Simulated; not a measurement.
# Timings for CH5BSiTe: LDA, CCSD(T) and more

CH5BSiTe (SMILES [TeH][SiH]1BC1) has 9 atoms, and is taken here as neutral and with spin multiplicity 1. A run at the CCSD(T)/def2-TZVPP level (224 basis functions) finished in 68 s, on 4 threads of an Intel Xeon Platinum 8488C (Sapphire Rapids). Every run below took under five minutes.

Neighbour distances include: Si–Te 2.47 Å, Si–C 2.04 Å, B–Si 1.91 Å, B–C 1.49 Å. Single points, run with an electronic-structure code. Settings: core potential. Each one ran with 4 threads of an Intel Xeon Platinum 8488C (Sapphire Rapids).

| Method | Basis | Energy (hartree) | Correlation energy (hartree) | HOMO–LUMO gap (eV) | Dipole (D) | Wall time | Notes |
| --- | --- | --- | --- | --- | --- | --- | --- |
| LDA | def2-TZVPP (224 functions) | −621.24153 | – | 2.83 | – | 1.2 s |  |
| BLYP-D4 | def2-TZVPP (224 functions) | −623.38287 | – | 2.91 | – | 1.8 s |  |
| B97M-V | def2-TZVPP (224 functions) | −623.39278 | – | 3.36 | – | 7.5 s |  |
| r²SCAN-D4 | def2-TZVPP (224 functions) | −623.49891 | – | 3.31 | 1.00 | 3.2 s | also forces |
| CAM-B3LYP-D4 | def2-TZVPP (224 functions) | −623.41958 | – | 7.06 | – | 3.2 s |  |
| HSE06-D4 | def2-TZVPP (224 functions) | −623.25806 | – | 3.99 | – | 2.7 s |  |
| PBE0-D4 | def2-TZVPP (224 functions) | −623.27124 | – | 4.76 | – | 2.5 s |  |
| PBE-QIDH | def2-TZVPP (224 functions) | −623.00078 | – | – | – | 4.6 s | 11 frozen orbitals |
| MP2 | def2-QZVPP (416 functions) | −622.42524 | −1.04472 | – | – | 15 s | 11 frozen orbitals |
| RPA@PBE | def2-TZVPP (224 functions) | −622.61659 | −1.29799 | – | – | 4.5 s | 11 frozen orbitals |
| CCSD(T) | def2-TZVPP (224 functions) | −622.27003 | −0.90280 | – | – | 68 s | 11 frozen orbitals |

On like hardware and at like settings, PBE-QIDH/def2-TZVPP took about 3.6 times as long as LDA/def2-TZVPP, RPA@PBE/def2-TZVPP about 3.6 times and CCSD(T)/def2-TZVPP about 54 times. No ratio to LDA/def2-TZVPP is drawn for r²SCAN-D4/def2-TZVPP or MP2/def2-QZVPP, since the runs differ in settings.

The CCSD(T)/def2-TZVPP run was launched with `dft run in.yaml --threads 4 --pin off --events-out ev --progress --plain --max-ram 10444MiB`.

Times are wall-clock times, each measured once on a host shared with other jobs, which makes it rough. The program was a development build of December 2026, and later builds may differ in speed. Unless noted, its times include a search for a lower state from other starts. The results hold for the settings shown, and need not be converged.
